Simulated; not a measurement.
The cost of calculations on MgBr2

The system is a crystal of composition MgBr2. A run at the HSE06 level (6 atoms, 6×6×2 k mesh) needed 41 s, on 4 threads of an Arm Neoverse N1.

Cell: 6 atoms, space group P6_3/mmc, edges of 3.723, 3.723 and 13.273 Å, angles of 90°, 90° and 120°, 26.56 Å³ per atom. Single points with forces and stress, run with an electronic-structure code. Settings: no spin polarisation.

Method  Basis        k mesh   Gap (eV)  Pressure (GPa)  Largest force (eV/Å)  Wall time  Hardware                    Notes
PBE     PAW, 420 eV  6×6×2    3.50      1.7             0.043                 2.4 s      4 threads, Arm Neoverse N1  also fields on a grid
r²SCAN  PAW, 500 eV  12×12×2  4.25      0.7             0.026                 12 s       2 threads, Arm Neoverse V1  also bands on a path
HSE06   PAW, 420 eV  6×6×2    4.62      0.7             0.112                 41 s       4 threads, Arm Neoverse N1  also fields on a grid

At the same numerical settings on the same kind of machine, HSE06 took about 17 times as long as PBE. No ratio to PBE is drawn for r²SCAN, since the runs differ in hardware and settings. From PBE to HSE06 the gap goes from 3.50 to 4.62 eV.

Starting cell: 6 atoms, space group P6_3/mmc, edges of 3.714, 3.714 and 13.866 Å, angles of 90°, 90° and 120°, 27.61 Å³ per atom. Relaxation of cell and atoms, run with an electronic-structure code. Settings: plane waves to 500 eV with PAW; a 12×12×2 k mesh; no spin polarisation. r²SCAN+rVV10 took 53 s on 2 threads of an Intel Xeon 6975P-C (Granite Rapids). Result: relaxed volume 26.52 Å³/atom, gap 4.19 eV.

The HSE06 run was launched with:
    dft run input.yaml --threads 4 --pin off --max-ram 4608MiB --backend cpu --events-out ev --progress --plain --runs-dir out

Times are wall-clock times, each measured once on a host shared with other jobs, which makes it rough. The times of the program are those of a development build of December 2026. Gaps are read on the k mesh, which can miss the band edges. Results belong to these settings; their convergence is not shown here.
